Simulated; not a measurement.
# BSiH4SF: results and run times by method

BSiH4SF (SMILES [BH3-][S+]=[SiH]F) has 8 atoms, and is taken here as neutral and with spin multiplicity 1. A run at the r²SCAN-D4/def2-SVP level (84 basis functions) finished in 2.1 s, on 2 threads of an Intel Xeon at 2.5 GHz (Skylake/Cascade Lake).

Neighbour distances include: Si–S 1.99 Å, Si–F 1.60 Å, B–S 2.26 Å, Si–H 1.44 Å. Single points, computed with an electronic-structure code. Each one ran with 2 threads of an Intel Xeon at 2.5 GHz (Skylake/Cascade Lake).

| Method | Basis | Energy (hartree) | Wall time | Notes |
| --- | --- | --- | --- | --- |
| r²SCAN-D4 | def2-SVP (84 functions) | −814.37148 | 2.1 s | no search from other starts |
| HF | STO-3G (32 functions) | −803.48129 | 0.36 s |  |

No ratio is drawn from the two times, since the runs differ in settings.

The r²SCAN-D4/def2-SVP run was launched with `dft run input.yaml --threads 2 --pin off --max-ram 4350MiB --events-out events.jsonl --progress --plain --runs-dir runs`.

Each time is the wall time of a single run on a shared host, where other jobs can slow it. The times of the program are those of a development build of December 2026. Unless noted, its times include a search for a lower state from other starts. The results hold for the settings shown, and need not be converged.
